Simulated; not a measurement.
Timings for NaB2GeH3: HF and r²SCAN

NaB2GeH3 has 7 atoms, and is taken here as neutral and with spin multiplicity 1. A run at the r²SCAN-D4/def2-SVP level (90 basis functions) took 1.6 s, on 2 threads of an Arm Neoverse V1. Every run below took under ten seconds.

Neighbour distances include: Na–Ge 2.65 Å, B–Ge 1.86 Å, B–B 1.54 Å, Ge–H 1.59 Å. Single points, run with an electronic-structure code. Each one ran with 2 threads of an Arm Neoverse V1.

Method     Basis                    Energy (hartree)  Wall time  Notes
r²SCAN-D4  def2-SVP (90 functions)  −2290.28174       1.6 s      no search from other starts
HF         STO-3G (40 functions)    −2261.97497       0.20 s

No cost ratio is given, since the runs differ in settings.

The r²SCAN-D4/def2-SVP run was launched with:
    dft run input.yaml --threads 2 --pin off --max-ram 4350MiB --events-out events.jsonl --progress --plain --runs-dir runs

Each time is the wall time of a single run on a host shared with other jobs, which makes it rough. The program was a development build of December 2026, and later builds may differ in speed. Unless noted, its times include a search for a lower state from other starts. Results belong to these settings; their convergence is not shown here.
